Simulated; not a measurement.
# The cost of calculations on C3H10AlB

C3H10AlB (SMILES BC(C)[CH2][AlH2]) has 15 atoms, and is taken here as neutral and with spin multiplicity 1. A run at the r²SCAN-D4/def2-SVP level (124 basis functions) finished in 2.4 s, on 2 threads of an Arm Neoverse V2.

Neighbour distances include: Al–C 2.00 Å, C–C 1.51 to 1.57 Å, B–C 1.55 Å, Al–H 1.55 Å. Single points, run with an electronic-structure code. Each one ran with 2 threads of an Arm Neoverse V2.
- r²SCAN-D4 (def2-SVP, 124 functions; no search from other starts): 2.4 s; energy −387.25693 hartree
- HF (STO-3G, 39 functions): 0.18 s; energy −381.39823 hartree

No cost ratio is given, since the runs differ in settings.

The r²SCAN-D4/def2-SVP run was launched with `dft run input.yaml --threads 2 --pin off --max-ram 4350MiB --events-out events.jsonl --progress --plain --runs-dir runs`.

Times are wall-clock times, each measured once on a shared host, where other jobs can slow it. The times of the program are those of a development build of December 2026. Unless noted, its times include a search for a lower state from other starts. Results belong to these settings; their convergence is not shown here.
